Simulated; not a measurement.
# The cost of calculations on CoPdP

The system is a crystal of composition CoPdP. A run at the r²SCAN level (6 atoms, 10×10×6 k mesh) took 8.6 min, on 1 thread of an Intel Xeon Platinum 8259CL (Cascade Lake). Every run below took under ten minutes.

Cell: 6 atoms, space group P4/nmm, edges of 3.608, 3.608 and 5.845 Å, angles of 90°, 12.68 Å³ per atom. Single points with forces, stress, bands on a path, DOS, Bader charges and populations, computed with an electronic-structure code. Settings: a 10×10×6 k mesh. Hardware for each run: 1 thread of an Intel Xeon Platinum 8259CL (Cascade Lake).

| Method | Basis | Gap (eV) | Pressure (GPa) | Largest force (eV/Å) | Wall time | Notes |
| --- | --- | --- | --- | --- | --- | --- |
| LDA | PAW, 420 eV | none | −13.3 | 0.167 | 2.5 min | no spin polarisation; also fields on a grid |
| PBE | PAW, 420 eV | none | 0.0 | 0.001 | 2.3 min | no spin polarisation |
| r²SCAN | PAW, 500 eV | none | −4.5 | 0.265 | 8.6 min | spin-polarised; also fields on a grid |

No ratio to PBE is drawn for r²SCAN, since the runs differ in settings.

The r²SCAN run was launched with `dft run input.yaml --threads 1 --pin off --max-ram 2560MiB --backend cpu --events-out ev --progress --plain --runs-dir out`.

Times are wall-clock times, each measured once on a host shared with other jobs, which makes it rough. The program was a development build of December 2026, and later builds may differ in speed. With spin, its times can include a search for a lower state. Some runs may not have reached the lowest state. Results belong to these settings; their convergence is not shown here.
